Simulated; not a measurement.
# Timings for BSnH3Cl: r²SCAN, CCSD(T) and more

BSnH3Cl (SMILES [BH2][SnH][Cl]) has 6 atoms, and is taken here as neutral and with spin multiplicity 2. A run at the CCSD(T)/def2-SVP level (73 basis functions) needed 29 s, on 1 thread of an AMD EPYC (Zen 3). Every run below took under a minute.

Neighbour distances: Sn–Cl 2.38 Å, B–Sn 2.16 Å, Sn–H 1.72 Å, B–H 1.20 Å. Single points, computed with an electronic-structure code. Settings: unrestricted; core potential. Hardware for each run: 1 thread of an AMD EPYC (Zen 3).
- MP2 (def2-TZVPP, 165 functions; 10 frozen orbitals): 14 s; energy −699.89404 hartree, correlation energy −0.60203 hartree
- CCSD(T) (def2-SVP, 73 functions; 10 frozen orbitals): 29 s; energy −699.46124 hartree, correlation energy −0.36570 hartree

No ratio is drawn from the two times, since the runs differ in settings.

Another geometry was used too. Neighbour distances: Sn–Cl 2.34 Å, B–Sn 2.16 Å, Sn–H 1.82 Å, B–H 1.17 Å. Single point, computed with an electronic-structure code. Settings: def2-SVP (73 functions); unrestricted; no search from other starts; core potential. r²SCAN-D4 took 7.5 s on 1 thread of an AMD EPYC (Zen 3). Result: energy −700.98766 hartree.

The CCSD(T)/def2-SVP run was launched with `dft run input.yaml --threads 1 --pin off --max-ram 2610MiB --events-out events.jsonl --progress --plain --runs-dir runs`.

Each time is the wall time of a single run on a shared host, where other jobs can slow it. The times of the program are those of a development build of December 2026. Unless noted, its times include a search for a lower state from other starts. Results belong to these settings; their convergence is not shown here.
